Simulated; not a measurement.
# How long does r²SCAN take for AlGeSiH3F?

AlGeSiH3F (SMILES [F][AlH-]1[SiH+][GeH+]1) has 7 atoms, and is taken here with a charge of +1 and with spin multiplicity 1. A run at the r²SCAN-D4/def2-SVP level (97 basis functions) needed 1.8 s, on 1 thread of an Intel Xeon 6975P-C (Granite Rapids).

Neighbour distances include: Ge–Si 2.36 Å, Al–Ge 2.60 Å, Al–Si 2.65 Å, Al–F 1.65 Å. Single points, computed with an electronic-structure code. Hardware for each run: 1 thread of an Intel Xeon 6975P-C (Granite Rapids).
- r²SCAN-D4 (def2-SVP, 97 functions; no search from other starts): 1.8 s; energy −2709.67768 hartree, HOMO–LUMO gap 2.40 eV
- HF (STO-3G, 44 functions): 0.28 s; energy −2675.90787 hartree

No cost ratio is given, since the runs differ in settings.

The r²SCAN-D4/def2-SVP run was launched with `dft run input.yaml --threads 1 --pin off --max-ram 2610MiB --events-out events.jsonl --progress --plain --runs-dir runs`.

Times are wall-clock times, each measured once on a host shared with other jobs, which makes it rough. The program was a development build of December 2026, and later builds may differ in speed. Unless noted, its times include a search for a lower state from other starts. Results belong to these settings; their convergence is not shown here.
